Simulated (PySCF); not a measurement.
C8H12 at 3 levels of theory: results, times and hardware

C8H12 (SMILES CC1=CCC=C(C)C1) has 20 atoms, and is taken here as neutral and with spin multiplicity 1. An NMR calculation at the PBE0/pcSseg-1 level (196 basis functions) needed 30 s in PySCF, on 1 thread of an Arm Neoverse V2. Every run below took under five minutes.

Neighbour distances: C–C 1.32 to 1.50 Å, C–H 1.08 to 1.10 Å. NMR calculations, run with PySCF 2.14.0 (with in-house routines). Settings: density fitting. Each run used 1 thread of an Arm Neoverse V2.

Method  Basis                         Mean C shielding (ppm)  Mean H shielding (ppm)  HOMO–LUMO gap (eV)  Wall time  Notes
OLYP    ANO-RCC-VDZP (172 functions)  109.1                   29.03                   4.61                1.9 min
OPBE    6-31G* (136 functions)        122.7                   29.73                   5.24                28 s       also fields on a grid
PBE0    pcSseg-1 (196 functions)      105.4                   28.97                   7.22                30 s       also field gradients and fields on a grid

No ratio to OLYP/ANO-RCC-VDZP is drawn for PBE0/pcSseg-1, since the runs differ in settings.

Times are wall-clock times, each measured once on a host shared with other jobs, which makes it rough. The results hold for the settings shown, and need not be converged.
